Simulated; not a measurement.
# The cost of calculations on BNH6O

BNH6O (SMILES [NH3+][BH2-]O) has 9 atoms, and is taken here as neutral and with spin multiplicity 3, which need not be its ground state. A run at the PBE0/def2-TZVPD level (168 basis functions) needed 31 s, on 1 thread of an Intel Xeon at 2.5 GHz (Skylake/Cascade Lake).

Neighbour distances include: B–O 1.43 Å, B–N 1.70 Å, O–H 0.96 Å, N–H 1.02 Å. Single point, computed with an electronic-structure code. Settings: def2-TZVPD (168 functions); unrestricted. PBE0 took 31 s on 1 thread of an Intel Xeon at 2.5 GHz (Skylake/Cascade Lake). Result: energy −158.14535 hartree.

Another geometry was used too. Neighbour distances include: B–O 1.41 Å, B–N 1.79 Å, O–H 0.95 Å, N–H 1.01 Å. Single point, run with an electronic-structure code. Settings: def2-SVP (72 functions); unrestricted; no search from other starts. r²SCAN-D4 took 6.9 s on 1 thread of an Intel Xeon at 2.5 GHz (Skylake/Cascade Lake). Result: energy −158.01461 hartree.

The PBE0/def2-TZVPD run was launched with `dft run input.yaml --threads 1 --pin off --max-ram 2610MiB --events-out events.jsonl --progress --plain --runs-dir runs`.

Each time is the wall time of a single run on a shared host, where other jobs can slow it. The times of the program are those of a development build of December 2026. Unless noted, its times include a search for a lower state from other starts. Results belong to these settings; their convergence is not shown here.
